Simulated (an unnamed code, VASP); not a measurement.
Ag2ZnSiTe4 at 2 levels of theory: results, times and hardware

The system is a crystal of composition Ag2ZnSiTe4. A relaxation of cell and atoms at the r²SCAN+rVV10 level (8 atoms, 6×6×6 k mesh) finished in 6.5 min in the unnamed code, on 4 threads of an Intel Xeon at 2.5 GHz (Skylake/Cascade Lake).

Starting cell: 8 atoms, space group I-4, edges of 7.412 Å, angles of 130.3°, 130.3° and 73°, 28.93 Å³ per atom. Relaxation of cell and atoms, computed with the unnamed code. Settings: plane waves to 500 eV with PAW; a 6×6×6 k mesh; no spin polarisation. r²SCAN+rVV10 took 6.5 min on 4 threads of an Intel Xeon at 2.5 GHz (Skylake/Cascade Lake). Result: relaxed volume 29.33 Å³/atom, gap 1.10 eV.

Starting cell: 8 atoms, space group I-4, edges of 7.538 Å, angles of 131.8°, 131.8° and 70.5°, 29.15 Å³ per atom. Relaxation of cell and atoms, run with VASP 6.6.1. Settings: plane waves to 500 eV with PAW (Ag, Si, Te, Zn); a 6×6×6 k mesh; no spin polarisation; PBEsol. Result: relaxed volume 28.96 Å³/atom, gap 0.59 eV.

The r²SCAN+rVV10 run was launched with:
    dft run input.yaml --threads 4 --pin off --max-ram 4608MiB --backend cpu --events-out ev --progress --plain --runs-dir out

Each time is the wall time of a single run on a shared host, where other jobs can slow it. The times of the unnamed code are those of a development build of December 2026. Gaps are read on the k mesh, which can miss the band edges. The results hold for the settings shown, and need not be converged.
